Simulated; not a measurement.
# How long does CCSD(T) take for C2H6N2OSi2?

C2H6N2OSi2 (SMILES N#C[SiH2]N[SiH2]C=O) has 13 atoms, and is taken here as neutral and with spin multiplicity 1. A run at the CCSD(T)/def2-SVP level (136 basis functions) finished in 13 s, on 2 threads of an Intel Xeon 6975P-C (Granite Rapids). Every run below took under a minute.

Neighbour distances include: Si–N 1.74 to 1.77 Å, Si–C 1.89 to 1.93 Å, C–O 1.23 Å, C–N 1.17 Å. Single points, run with an electronic-structure code. Each one ran with 2 threads of an Intel Xeon 6975P-C (Granite Rapids).
- MP2 (def2-TZVPP, 323 functions; 15 frozen orbitals): 11 s; energy −842.19419 hartree, correlation energy −1.17306 hartree
- CCSD(T) (def2-SVP, 136 functions; 15 frozen orbitals): 13 s; energy −841.53372 hartree, correlation energy −1.03525 hartree

No cost ratio is given, since the runs differ in settings.

Another geometry was used too. Neighbour distances include: Si–N 1.71 to 1.76 Å, Si–C 1.87 to 1.91 Å, C–O 1.21 Å, C–N 1.14 Å. Single point, run with an electronic-structure code. Settings: def2-SVP (136 functions); no search from other starts. r²SCAN-D4 took 1.6 s on 2 threads of an Intel Xeon 6975P-C (Granite Rapids). Result: energy −842.96198 hartree, HOMO–LUMO gap 3.51 eV.

The CCSD(T)/def2-SVP run was launched with `dft run input.yaml --threads 2 --pin off --max-ram 5220MiB --events-out events.jsonl --progress --plain --runs-dir runs`.

Times are wall-clock times, each measured once on a host shared with other jobs, which makes it rough. The times of the program are those of a development build of December 2026. Unless noted, its times include a search for a lower state from other starts. Results belong to these settings; their convergence is not shown here.
